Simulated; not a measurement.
C2H5ClOSi at 8 levels of theory: results, times and hardware

C2H5ClOSi (SMILES OC(Cl)=C[SiH3]) has 10 atoms, and is taken here as neutral and with spin multiplicity 1. A run at the CCSD(T)/def2-TZVPP level (247 basis functions) finished in 64 s, on 4 threads of an Intel Xeon at 2.8 GHz.

Neighbour distances include: C–Cl 1.74 Å, Si–C 1.85 Å, C–O 1.34 Å, C–C 1.33 Å. Single points, computed with an electronic-structure code. Hardware for each run: 4 threads of an Intel Xeon at 2.8 GHz.

Method     Basis                       Energy (hartree)  Correlation energy (hartree)  HOMO–LUMO gap (eV)  Dipole (D)  Wall time  Notes
PBE-D4     def2-TZVPP (247 functions)  −903.68623        –                             4.70                1.75        2.0 s      also forces
r²SCAN-D4  def2-TZVPP (247 functions)  −904.06081        –                             5.11                1.75        3.3 s      also forces
PBE0-D4    def2-TZVPP (247 functions)  −903.75633        –                             6.79                –           2.4 s
ωB97M-V    def2-TZVPP (247 functions)  −904.09399        –                             11.02               1.63        7.5 s      also forces
ωB97X-V    def2-TZVPP (247 functions)  −904.03574        –                             11.24               –           5.5 s
B2PLYP     def2-TZVPP (247 functions)  −903.82660        –                             –                   –           3.9 s      13 frozen orbitals
MP2        def2-QZVPP (461 functions)  −902.97369        −0.94475                      –                   –           15 s       13 frozen orbitals
CCSD(T)    def2-TZVPP (247 functions)  −902.96136        −0.96117                      –                   –           64 s       13 frozen orbitals

On like hardware and at like settings, r²SCAN-D4/def2-TZVPP took about 1.7 times as long as PBE-D4/def2-TZVPP, and ωB97M-V/def2-TZVPP about 3.8 times. No ratio to PBE-D4/def2-TZVPP is drawn for the other higher levels, since the runs differ in settings.

The CCSD(T)/def2-TZVPP run was launched with:
    dft run in.yaml --threads 4 --pin off --events-out ev --progress --plain --max-ram 10444MiB

Each time is the wall time of a single run on a shared host, where other jobs can slow it. The times of the program are those of a development build of December 2026. Unless noted, its times include a search for a lower state from other starts. The results hold for the settings shown, and need not be converged.
